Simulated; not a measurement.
# Timings for C4H11O2P: r²SCAN, CCSD(T) and more

C4H11O2P (SMILES CCP(=O)(O)CC) has 18 atoms, and is taken here as neutral and with spin multiplicity 1. A run at the CCSD(T)/def2-SVP level (157 basis functions) finished in 16 s, on 4 threads of an AMD EPYC 9R45 (Zen 5). Every run below took under a minute.

Neighbour distances include: P–O 1.50 to 1.65 Å, C–P 1.83 Å, C–C 1.53 Å, O–H 0.97 Å. Single points, run with an electronic-structure code. Each one ran with 4 threads of an AMD EPYC 9R45 (Zen 5).

| Method | Basis | Energy (hartree) | Correlation energy (hartree) | Wall time | Notes |
| --- | --- | --- | --- | --- | --- |
| MP2 | def2-TZVPP (382 functions) | −649.90688 | −1.34025 | 4.8 s | 11 frozen orbitals |
| CCSD(T) | def2-SVP (157 functions) | −649.23131 | −1.17302 | 16 s | 11 frozen orbitals |

No ratio is drawn from the two times, since the runs differ in settings.

Another geometry was used too. Neighbour distances include: P–O 1.47 to 1.62 Å, C–P 1.84 Å, C–C 1.52 Å, O–H 0.96 Å. Single point, run with an electronic-structure code. Settings: def2-SVP (157 functions); no search from other starts. r²SCAN-D4 took 0.86 s on 4 threads of an AMD EPYC 9R45 (Zen 5). Result: energy −650.37240 hartree.

The CCSD(T)/def2-SVP run was launched with `dft run input.yaml --threads 4 --pin off --max-ram 7830MiB --events-out events.jsonl --progress --plain --runs-dir runs`.

Times are wall-clock times, each measured once on a shared host, where other jobs can slow it. The times of the program are those of a development build of December 2026. Unless noted, its times include a search for a lower state from other starts. The results hold for the settings shown, and need not be converged.
